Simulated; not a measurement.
CHBN: results and run times by method

CHBN has 4 atoms, and is taken here as neutral and with spin multiplicity 2. A run at the CCSD(T)/cc-pVDZ level (47 basis functions) finished in 17 s, on 1 thread of an Arm Neoverse V1.

Neighbour distances: B–N 1.31 Å, B–C 1.41 Å, C–H 1.07 Å. Single points, run with an electronic-structure code. Hardware for each run: 1 thread of an Arm Neoverse V1.

Method         Basis                   Energy (hartree)  Correlation energy (hartree)  Wall time  Notes
BLYP           cc-pVDZ (47 functions)  −118.09762        –                             6.5 s      unrestricted
PBE            cc-pVDZ (47 functions)  −117.96956        –                             7.0 s      unrestricted
r²SCAN         cc-pVDZ (47 functions)  −118.05515        –                             8.5 s      unrestricted
HF             cc-pVDZ (47 functions)  −117.44824        –                             2.4 s      unrestricted
B3LYP          cc-pVDZ (47 functions)  −118.12612        –                             4.0 s      unrestricted
PBE0           cc-pVDZ (47 functions)  −117.97007        –                             4.4 s      unrestricted
ωB97M-V        cc-pVDZ (47 functions)  −118.07140        –                             14 s       unrestricted
B2PLYP         cc-pVDZ (47 functions)  −117.99299        –                             9.0 s      3 frozen orbitals; unrestricted
MP2            6-31G* (47 functions)   −117.71298        −0.27571                      2.3 s      3 frozen orbitals; unrestricted; also forces
RPA@PBE        cc-pVDZ (47 functions)  −117.94493        −0.58305                      9.0 s      3 frozen orbitals; unrestricted
MRCISD+Q(9,9)  cc-pVDZ (47 functions)  −117.79441        –                             34 s       frozen core; restricted open-shell
CCSD(T)        cc-pVDZ (47 functions)  −117.78540        −0.33716                      17 s       3 frozen orbitals; unrestricted

No ratio to PBE/cc-pVDZ is drawn for the higher levels, because of different settings or searches for a lower state. ⟨S²⟩ of the unrestricted determinant reaches 1.73, against 0.75 for a pure spin state. The T1 diagnostic reaches 0.059, so coupled cluster is less dependable here than usual.

The CCSD(T)/cc-pVDZ run was launched with:
    dft run in.yaml --threads 1 --pin off --events-out ev --progress --plain --max-ram 2393MiB

Each time is the wall time of a single run on a host shared with other jobs, which makes it rough. The program was a development build of December 2026, and later builds may differ in speed. Unless noted, its times include a search for a lower state from other starts. Results belong to these settings; their convergence is not shown here.
